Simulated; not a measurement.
# Timings for Si2PH6: HF and r²SCAN

Si2PH6 (SMILES [SiH2+][SiH2]P) has 9 atoms, and is taken here with a charge of +1 and with spin multiplicity 1. A run at the r²SCAN-D4/def2-SVP level (84 basis functions) needed 3.6 s, on 1 thread of an Intel Xeon at 2.5 GHz (Skylake/Cascade Lake). Every run below took under ten seconds.

Neighbour distances: Si–P 2.25 Å, Si–Si 2.39 Å, P–H 1.39 Å, Si–H 1.47 Å. Single points, run with an electronic-structure code. Hardware for each run: 1 thread of an Intel Xeon at 2.5 GHz (Skylake/Cascade Lake).

| Method | Basis | Energy (hartree) | HOMO–LUMO gap (eV) | Wall time | Notes |
| --- | --- | --- | --- | --- | --- |
| r²SCAN-D4 | def2-SVP (84 functions) | −923.23423 | 1.38 | 3.6 s | no search from other starts |
| HF | STO-3G (33 functions) | −911.41825 | – | 0.45 s |  |

No ratio is drawn from the two times, since the runs differ in settings.

The r²SCAN-D4/def2-SVP run was launched with `dft run input.yaml --threads 1 --pin off --max-ram 2610MiB --events-out events.jsonl --progress --plain --runs-dir runs`.

Each time is the wall time of a single run on a shared host, where other jobs can slow it. The program was a development build of December 2026, and later builds may differ in speed. Unless noted, its times include a search for a lower state from other starts. Results belong to these settings; their convergence is not shown here.
